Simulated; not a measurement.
# The cost of calculations on CH2BF

CH2BF (SMILES C=BF) has 5 atoms, and is taken here as neutral and with spin multiplicity 3, which need not be its ground state. A run at the CCSD(T)/def2-TZVPP level (121 basis functions) needed 56 s, on 1 thread of an Intel Xeon at 2.5 GHz (Skylake/Cascade Lake). Every run below took under a minute.

Neighbour distances: B–F 1.32 Å, B–C 1.53 Å, C–H 1.09 to 1.10 Å. Single points, computed with an electronic-structure code. Settings: unrestricted. Each run used 1 thread of an Intel Xeon at 2.5 GHz (Skylake/Cascade Lake).

| Method | Basis | Energy (hartree) | Correlation energy (hartree) | Dipole (D) | Wall time | Notes |
| --- | --- | --- | --- | --- | --- | --- |
| PBE0 | def2-TZVPD (132 functions) | −163.81449 | – | 1.83 | 7.2 s | also forces |
| CCSD(T) | def2-TZVPP (121 functions) | −163.68456 | −0.49640 | – | 56 s | 3 frozen orbitals |

No cost ratio is given, since the runs differ in settings.

The CCSD(T)/def2-TZVPP run was launched with `dft run input.yaml --threads 1 --pin off --max-ram 2610MiB --events-out events.jsonl --progress --plain --runs-dir runs`.

Each time is the wall time of a single run on a host shared with other jobs, which makes it rough. The program was a development build of December 2026, and later builds may differ in speed. Unless noted, its times include a search for a lower state from other starts. Results belong to these settings; their convergence is not shown here.
